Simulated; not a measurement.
# How long does PBE0 take for HfI2Cl2?

HfI2Cl2 (SMILES [Cl][Hf]([Cl])([I])[I]) has 5 atoms, and is taken here as neutral and with spin multiplicity 3, which need not be its ground state. A run at the PBE0/def2-TZVPD level (253 basis functions) took 2.6 min, on 2 threads of an Arm Neoverse V1. Every run below took under five minutes.

Neighbour distances: Hf–I 2.68 Å, Hf–Cl 2.32 Å. Single point, run with an electronic-structure code. Settings: def2-TZVPD (253 functions); unrestricted; core potential. PBE0 took 2.6 min on 2 threads of an Arm Neoverse V1. Result: energy −1563.74060 hartree.

Another geometry was used too. Neighbour distances: Hf–I 2.75 Å, Hf–Cl 2.27 Å. Single point, run with an electronic-structure code. Settings: def2-SVP (120 functions); unrestricted; no search from other starts; core potential. r²SCAN-D4 took 11 s on 2 threads of an Arm Neoverse V1. Result: energy −1563.89254 hartree.

The PBE0/def2-TZVPD run was launched with `dft run input.yaml --threads 2 --pin off --max-ram 5220MiB --events-out events.jsonl --progress --plain --runs-dir runs`.

Times are wall-clock times, each measured once on a shared host, where other jobs can slow it. The times of the program are those of a development build of December 2026. Unless noted, its times include a search for a lower state from other starts. Results belong to these settings; their convergence is not shown here.
